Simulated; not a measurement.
# C4H6B2Se at 3 levels of theory: results, times and hardware

C4H6B2Se (SMILES Bc1c[se]cc1B) has 13 atoms, and is taken here as neutral and with spin multiplicity 1. A run at the CCSD(T)/def2-SVP level (146 basis functions) needed 28 s, on 2 threads of an AMD EPYC 9R45 (Zen 5). Every run below took under a minute.

Neighbour distances include: C–Se 1.87 Å, C–C 1.38 to 1.47 Å, B–C 1.54 Å, C–H 1.09 Å. Single points, computed with an electronic-structure code. Hardware for each run: 2 threads of an AMD EPYC 9R45 (Zen 5).
- MP2 (def2-TZVPP, 318 functions; 15 frozen orbitals): 9.9 s; energy −2605.30120 hartree, correlation energy −1.10298 hartree
- CCSD(T) (def2-SVP, 146 functions; 15 frozen orbitals): 28 s; energy −2604.68145 hartree, correlation energy −1.00487 hartree

No ratio is drawn from the two times, since the runs differ in settings.

Another geometry was used too. Neighbour distances include: C–Se 1.85 Å, C–C 1.37 to 1.45 Å, B–C 1.54 Å, C–H 1.08 Å. Single point, computed with an electronic-structure code. Settings: def2-SVP (146 functions); no search from other starts. r²SCAN-D4 took 1.8 s on 2 threads of an AMD EPYC 9R45 (Zen 5). Result: energy −2606.65544 hartree, HOMO–LUMO gap 4.09 eV.

The CCSD(T)/def2-SVP run was launched with `dft run input.yaml --threads 2 --pin off --max-ram 5220MiB --events-out events.jsonl --progress --plain --runs-dir runs`.

Each time is the wall time of a single run on a host shared with other jobs, which makes it rough. The times of the program are those of a development build of December 2026. Unless noted, its times include a search for a lower state from other starts. Results belong to these settings; their convergence is not shown here.
